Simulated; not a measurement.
# Si2NH6OF at 2 levels of theory: results, times and hardware

Si2NH6OF (SMILES N[SiH](F)O[SiH3]) has 11 atoms, and is taken here as neutral and with spin multiplicity 3, which need not be its ground state. A run at the PBE0/def2-TZVPD level (257 basis functions) finished in 2.1 min, on 2 threads of an Arm Neoverse V1. Every run below took under five minutes.

Neighbour distances include: Si–F 1.63 Å, Si–O 1.64 to 1.66 Å, Si–N 1.70 Å, Si–H 1.48 to 1.49 Å. Single point, computed with an electronic-structure code. Settings: def2-TZVPD (257 functions); unrestricted. PBE0 took 2.1 min on 2 threads of an Arm Neoverse V1. Result: energy −812.00576 hartree.

Another geometry was used too. Neighbour distances include: Si–F 1.61 Å, Si–O 1.61 to 1.62 Å, Si–N 1.70 Å, Si–H 1.45 to 1.46 Å. Single point, run with an electronic-structure code. Settings: def2-SVP (108 functions); unrestricted; no search from other starts. r²SCAN-D4 took 5.1 s on 2 threads of an Arm Neoverse V1. Result: energy −811.80292 hartree.

The PBE0/def2-TZVPD run was launched with `dft run input.yaml --threads 2 --pin off --max-ram 4350MiB --events-out events.jsonl --progress --plain --runs-dir runs`.

Times are wall-clock times, each measured once on a shared host, where other jobs can slow it. The program was a development build of December 2026, and later builds may differ in speed. Unless noted, its times include a search for a lower state from other starts. Results belong to these settings; their convergence is not shown here.
